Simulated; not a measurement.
# The cost of calculations on CH4InO

CH4InO (SMILES [H][O+]=[In-2][CH3]) has 7 atoms, and is taken here with a charge of −1 and with spin multiplicity 1. A run at the CCSD(T)/def2-SVPD level (107 basis functions) needed 10 s, on 2 threads of an Arm Neoverse V2.

Neighbour distances: In–O 2.18 Å, In–C 2.36 Å, O–H 0.97 Å, C–H 1.11 Å. Single points, run with an electronic-structure code. Settings: core potential. Each one ran with 2 threads of an Arm Neoverse V2.

| Method | Basis | Energy (hartree) | Correlation energy (hartree) | HOMO–LUMO gap (eV) | Wall time | Notes |
| --- | --- | --- | --- | --- | --- | --- |
| PBE0 | def2-TZVPD (169 functions) | −305.83472 | – | 3.54 | 3.6 s | also forces |
| MP2 | def2-TZVPPD (201 functions) | −305.07559 | −0.73987 | – | 4.2 s | 6 frozen orbitals |
| CCSD(T) | def2-SVPD (107 functions) | −304.71537 | −0.51599 | – | 10 s | 6 frozen orbitals |

No ratio to PBE0/def2-TZVPD is drawn for MP2/def2-TZVPPD or CCSD(T)/def2-SVPD, since the runs differ in settings.

Another geometry was used too. Neighbour distances: In–O 2.19 Å, In–C 2.48 Å, O–H 0.96 Å, C–H 1.11 Å. Single point, run with an electronic-structure code. Settings: def2-SVPD (107 functions); no search from other starts; core potential. r²SCAN-D4 took 1.4 s on 2 threads of an Arm Neoverse V2. Result: energy −305.83664 hartree.

The CCSD(T)/def2-SVPD run was launched with `dft run input.yaml --threads 2 --pin off --max-ram 4350MiB --events-out events.jsonl --progress --plain --runs-dir runs`.

Times are wall-clock times, each measured once on a host shared with other jobs, which makes it rough. The program was a development build of December 2026, and later builds may differ in speed. Unless noted, its times include a search for a lower state from other starts. Results belong to these settings; their convergence is not shown here.
